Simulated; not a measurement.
# The cost of calculations on CH5NOSi

CH5NOSi (SMILES N=C[SiH2]O) has 9 atoms, and is taken here as neutral and with spin multiplicity 1. A run at the CCSD(T)/def2-TZVPP level (205 basis functions) took 79 s, on 2 threads of an Arm Neoverse V2. Every run below took under five minutes.

Neighbour distances include: Si–O 1.64 Å, Si–C 1.89 Å, C–N 1.27 Å, Si–H 1.49 Å. Single points, computed with an electronic-structure code. Each run used 2 threads of an Arm Neoverse V2.

| Method | Basis | Energy (hartree) | Correlation energy (hartree) | HOMO–LUMO gap (eV) | Dipole (D) | Wall time | Notes |
| --- | --- | --- | --- | --- | --- | --- | --- |
| LDA | def2-TZVPP (205 functions) | −458.15227 | – | 3.96 | – | 1.3 s |  |
| BLYP-D4 | def2-TZVPP (205 functions) | −460.64797 | – | 4.19 | – | 2.3 s |  |
| B97M-V | def2-TZVPP (205 functions) | −460.57560 | – | 4.86 | – | 10 s |  |
| r²SCAN-D4 | def2-TZVPP (205 functions) | −460.56463 | – | 4.60 | 2.75 | 5.5 s | also forces |
| CAM-B3LYP-D4 | def2-TZVPP (205 functions) | −460.62591 | – | 9.33 | – | 3.3 s |  |
| HSE06-D4 | def2-TZVPP (205 functions) | −460.35434 | – | 5.88 | – | 3.1 s |  |
| PBE0-D4 | def2-TZVPP (205 functions) | −460.36982 | – | 6.67 | – | 2.8 s |  |
| PBE-QIDH | def2-TZVPP (205 functions) | −460.25663 | – | – | – | 6.0 s | 8 frozen orbitals |
| MP2 | def2-QZVPP (391 functions) | −459.92898 | −0.77949 | – | – | 21 s | 8 frozen orbitals |
| RPA@PBE | def2-TZVPP (205 functions) | −460.26627 | −1.18419 | – | – | 6.0 s | 8 frozen orbitals |
| CCSD(T) | def2-TZVPP (205 functions) | −459.91892 | −0.78678 | – | – | 79 s | 8 frozen orbitals |

On like hardware and at like settings, PBE-QIDH/def2-TZVPP took about 4.6 times as long as LDA/def2-TZVPP, RPA@PBE/def2-TZVPP about 4.6 times and CCSD(T)/def2-TZVPP about 60 times. No ratio to LDA/def2-TZVPP is drawn for r²SCAN-D4/def2-TZVPP or MP2/def2-QZVPP, since the runs differ in settings.

The CCSD(T)/def2-TZVPP run was launched with `dft run in.yaml --threads 2 --pin off --events-out ev --progress --plain --max-ram 4352MiB`.

Each time is the wall time of a single run on a host shared with other jobs, which makes it rough. The program was a development build of December 2026, and later builds may differ in speed. Unless noted, its times include a search for a lower state from other starts. The results hold for the settings shown, and need not be converged.
